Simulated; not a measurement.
# The cost of calculations on C2H4ClGa

C2H4ClGa (SMILES C[CH-][Ga+][Cl]) has 8 atoms, and is taken here as neutral and with spin multiplicity 3, which need not be its ground state. A run at the CCSD(T)/def2-SVP level (98 basis functions) finished in 25 s, on 2 threads of an Arm Neoverse V1.

Neighbour distances: Ga–Cl 2.19 Å, Ga–C 1.97 Å, C–C 1.49 Å, C–H 1.10 to 1.11 Å. Single points, computed with an electronic-structure code. Settings: unrestricted. Hardware for each run: 2 threads of an Arm Neoverse V1.

| Method | Basis | Energy (hartree) | Correlation energy (hartree) | Wall time | Notes |
| --- | --- | --- | --- | --- | --- |
| MP2 | def2-TZVPP (208 functions) | −2461.56029 | −0.70288 | 7.2 s | 16 frozen orbitals |
| CCSD(T) | def2-SVP (98 functions) | −2460.99606 | −0.63073 | 25 s | 16 frozen orbitals |

No ratio is drawn from the two times, since the runs differ in settings.

Another geometry was used too. Neighbour distances: Ga–Cl 2.16 Å, Ga–C 2.11 Å, C–C 1.48 Å, C–H 1.09 to 1.10 Å. Single point, computed with an electronic-structure code. Settings: def2-SVP (98 functions); unrestricted; no search from other starts. r²SCAN-D4 took 3.3 s on 2 threads of an Arm Neoverse V1. Result: energy −2463.11153 hartree.

The CCSD(T)/def2-SVP run was launched with `dft run input.yaml --threads 2 --pin off --max-ram 4350MiB --events-out events.jsonl --progress --plain --runs-dir runs`.

Times are wall-clock times, each measured once on a host shared with other jobs, which makes it rough. The program was a development build of December 2026, and later builds may differ in speed. Unless noted, its times include a search for a lower state from other starts. The results hold for the settings shown, and need not be converged.
